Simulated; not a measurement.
# C2H7InO: results and run times by method

C2H7InO has 11 atoms, and is taken here as neutral and with spin multiplicity 1. A geometry optimisation at the BHLYP/def2-SVP level (103 basis functions) took 2.4 min, on 2 threads of an Intel Xeon Platinum 8488C (Sapphire Rapids). Every run below took under five minutes.

Neighbour distances at the start include: In–O 2.51 Å, In–C 1.93 to 2.11 Å, C–O 1.33 Å, In–H 1.23 to 1.90 Å. Geometry optimisations, computed with an electronic-structure code. Settings: def2-SVP (103 functions); core potential.

| Method | Energy (hartree) | Dipole (D) | Wall time | Hardware | Notes |
| --- | --- | --- | --- | --- | --- |
| PBE-D4 | −345.41534 | 1.25 | 49 s | 4 threads, Arm Neoverse V1 |  |
| BHLYP | −345.43001 | 1.43 | 2.4 min | 2 threads, Intel Xeon Platinum 8488C (Sapphire Rapids) | unrestricted |

No cost ratio is given, since the runs differ in hardware and settings.

The BHLYP run was launched with `dft run input.yaml --threads 2 --pin off --max-ram 3072MiB --backend cpu --events-out ev --progress --plain --runs-dir out`.

Times are wall-clock times, each measured once on a host shared with other jobs, which makes it rough. The times of the program are those of a development build of December 2026. Unless noted, its times include a search for a lower state from other starts. Results belong to these settings; their convergence is not shown here.
